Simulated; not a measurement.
How long does r²SCAN take for C3H2NaO?

C3H2NaO (SMILES O=[C]C=[CH][Na]) has 7 atoms, and is taken here as neutral and with spin multiplicity 2. A run at the r²SCAN-D4/def2-SVP level (81 basis functions) took 4.8 s, on 2 threads of an Intel Xeon at 2.5 GHz (Skylake/Cascade Lake). Every run below took under ten seconds.

Neighbour distances: Na–C 2.34 Å, C–O 1.18 Å, C–C 1.33 to 1.40 Å, C–H 1.08 to 1.10 Å. Single points, computed with an electronic-structure code. Settings: unrestricted. Hardware for each run: 2 threads of an Intel Xeon at 2.5 GHz (Skylake/Cascade Lake).

Method     Basis                    Energy (hartree)  Wall time  Notes
r²SCAN-D4  def2-SVP (81 functions)  −352.58599        4.8 s      no search from other starts
HF         STO-3G (31 functions)    −346.89152        1.2 s

No ratio is drawn from the two times, since the runs differ in settings. ⟨S²⟩ of the unrestricted determinant reaches 0.99, against 0.75 for a pure spin state.

The r²SCAN-D4/def2-SVP run was launched with:
    dft run input.yaml --threads 2 --pin off --max-ram 4350MiB --events-out events.jsonl --progress --plain --runs-dir runs

Each time is the wall time of a single run on a shared host, where other jobs can slow it. The times of the program are those of a development build of December 2026. Unless noted, its times include a search for a lower state from other starts. Results belong to these settings; their convergence is not shown here.
